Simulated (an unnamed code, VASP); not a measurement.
# What r²SCAN cost for LuPb2

The system is a periodic cell of composition LuPb2. A run at the r²SCAN level (6 atoms, 3×5×3 shifted k mesh) took 42 s in the unnamed code, on 1 thread of an Intel Xeon 6975P-C (Granite Rapids).

Cell: 6 atoms, space group P1, edges of 7.602, 3.791 and 7.218 Å, angles of 74.7°, 74.7° and 89.9°, 32.18 Å³ per atom. Single point with forces, stress and fields on a grid, computed with VASP 6.6.1. Settings: plane waves to 600 eV with PAW (Lu, Pb_d); a 3×5×3 shifted k mesh; no spin polarisation; PBE. Result: no gap, pressure −3.5 GPa, largest force 0.354 eV/Å.

The cell is the same as above. Single point with forces, stress and fields on a grid, computed with the unnamed code. Settings: plane waves to 500 eV with PAW; a 3×5×3 shifted k mesh; no spin polarisation. r²SCAN took 42 s on 1 thread of an Intel Xeon 6975P-C (Granite Rapids). Result: no gap, pressure −4.8 GPa, largest force 0.417 eV/Å.

The r²SCAN run was launched with `dft run input.yaml --threads 1 --pin off --max-ram 2560MiB --backend cpu --events-out ev --progress --plain --runs-dir out`.

Each time is the wall time of a single run on a shared host, where other jobs can slow it. The times of the unnamed code are those of a development build of December 2026. The results hold for the settings shown, and need not be converged.
